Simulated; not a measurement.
# What HF and r²SCAN cost for GaSi2H6I

GaSi2H6I (SMILES [SiH3][SiH+][GaH2-][I]) has 10 atoms, and is taken here as neutral and with spin multiplicity 1. A run at the r²SCAN-D4/def2-SVP level (124 basis functions) took 3.9 s, on 2 threads of an Arm Neoverse V1.

Neighbour distances include: Ga–I 2.52 Å, Ga–Si 2.49 Å, Si–Si 2.37 Å, Ga–H 1.56 Å. Single points, computed with an electronic-structure code. Hardware for each run: 2 threads of an Arm Neoverse V1.

| Method | Basis | Energy (hartree) | Wall time | Notes |
| --- | --- | --- | --- | --- |
| r²SCAN-D4 | def2-SVP (124 functions) | −2804.75786 | 3.9 s | no search from other starts; core potential |
| HF | STO-3G (69 functions) | −9326.29221 | 0.93 s |  |

No cost ratio is given, since the runs differ in settings.

The r²SCAN-D4/def2-SVP run was launched with `dft run input.yaml --threads 2 --pin off --max-ram 4350MiB --events-out events.jsonl --progress --plain --runs-dir runs`.

Each time is the wall time of a single run on a shared host, where other jobs can slow it. The times of the program are those of a development build of December 2026. Unless noted, its times include a search for a lower state from other starts. Results belong to these settings; their convergence is not shown here.
